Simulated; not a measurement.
# GaSi2H6O2F at 3 levels of theory: results, times and hardware

GaSi2H6O2F has 12 atoms, and is taken here as neutral and with spin multiplicity 1. A run at the CCSD(T)/def2-SVP level (140 basis functions) finished in 13 s, on 2 threads of an Intel Xeon 6975P-C (Granite Rapids).

Neighbour distances include: Ga–Si 2.73 Å, Ga–O 1.88 to 2.27 Å, Si–F 1.61 Å, Si–O 1.61 to 1.71 Å. Single points, computed with an electronic-structure code. Each one ran with 2 threads of an Intel Xeon 6975P-C (Granite Rapids).

| Method | Basis | Energy (hartree) | Correlation energy (hartree) | Wall time | Notes |
| --- | --- | --- | --- | --- | --- |
| MP2 | def2-TZVPP (309 functions) | −2755.35291 | −1.19577 | 8.7 s | 22 frozen orbitals |
| CCSD(T) | def2-SVP (140 functions) | −2754.38635 | −1.01972 | 13 s | 22 frozen orbitals |

No cost ratio is given, since the runs differ in settings.

Another geometry was used too. Neighbour distances include: Ga–Si 2.66 Å, Ga–O 1.88 to 2.20 Å, Si–F 1.60 Å, Si–O 1.58 to 1.69 Å. Single point, run with an electronic-structure code. Settings: def2-SVP (140 functions); no search from other starts. r²SCAN-D4 took 1.8 s on 2 threads of an Intel Xeon 6975P-C (Granite Rapids). Result: energy −2757.14051 hartree, HOMO–LUMO gap 6.01 eV.

The CCSD(T)/def2-SVP run was launched with `dft run input.yaml --threads 2 --pin off --max-ram 6090MiB --events-out events.jsonl --progress --plain --runs-dir runs`.

Times are wall-clock times, each measured once on a host shared with other jobs, which makes it rough. The program was a development build of December 2026, and later builds may differ in speed. Unless noted, its times include a search for a lower state from other starts. Results belong to these settings; their convergence is not shown here.
